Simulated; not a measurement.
# The cost of calculations on TaO2

TaO2 has 3 atoms, and is taken here as neutral and with spin multiplicity 2. A run at the CCSD(T)/def2-TZVPP level (118 basis functions) needed 38 s, on 4 threads of an Arm Neoverse V1, building on an earlier run. Every run below took under a minute.

Neighbour distances: Ta–O 1.88 Å, O–O 1.44 Å. Single points, computed with an electronic-structure code. Settings: unrestricted; no search from other starts; core potential; started from an earlier run. Each run used 4 threads of an Arm Neoverse V1.
- BLYP-D4 (def2-TZVP, 102 functions): 1.5 s; energy −207.37934 hartree
- PBE-D4 (def2-TZVP, 102 functions; also forces): 3.1 s; energy −207.28093 hartree, dipole 2.48 D
- r²SCAN-D4 (def2-TZVP, 102 functions): 5.5 s; energy −207.34452 hartree
- CAM-B3LYP-D4 (def2-TZVP, 102 functions): 4.3 s; energy −207.28500 hartree
- PBE0-D4 (def2-TZVP, 102 functions): 2.7 s; energy −207.21118 hartree
- CCSD(T) (def2-TZVPP, 118 functions; 2 frozen orbitals): 38 s; energy −206.89606 hartree, correlation energy −0.85291 hartree

No ratio to PBE-D4/def2-TZVP is drawn for the higher levels, since the runs differ in settings. ⟨S²⟩ of the unrestricted determinant reaches 1.48, against 0.75 for a pure spin state. The T1 diagnostic reaches 0.066, so coupled cluster is less dependable here than usual.

The CCSD(T)/def2-TZVPP run was launched with `dft run in.yaml --threads 4 --pin off --events-out ev --progress --plain --max-ram 3916MiB`.

Each time is the wall time of a single run on a shared host, where other jobs can slow it. The times of the program are those of a development build of December 2026. The results hold for the settings shown, and need not be converged.
